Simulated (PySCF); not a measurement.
# C2H6O2Se at 2 levels of theory: results, times and hardware

C2H6O2Se (SMILES CO[Se]OC) has 11 atoms, and is taken here as neutral and with spin multiplicity 1. An NMR calculation at the PBE0/pcSseg-1 level (139 basis functions) finished in 15 s in PySCF, on 1 thread of an Arm Neoverse V1. Every run below took under a minute.

Neighbour distances: Se–O 1.79 Å, C–O 1.41 Å, C–H 1.10 Å. NMR calculations, run with PySCF 2.14.0 (with in-house routines). Settings: pcSseg-1 (139 functions); density fitting. Each one ran with 1 thread of an Arm Neoverse V1.

| Method | Mean C shielding (ppm) | Mean H shielding (ppm) | HOMO–LUMO gap (eV) | Wall time | Notes |
| --- | --- | --- | --- | --- | --- |
| KT2 | 118.1 | 27.22 | 3.35 | 16 s |  |
| PBE0 | 120.4 | 27.38 | 5.68 | 15 s | also field gradients and fields on a grid |

No ratio is drawn from the two times, since the runs differ in settings.

Each time is the wall time of a single run on a host shared with other jobs, which makes it rough. Results belong to these settings; their convergence is not shown here.
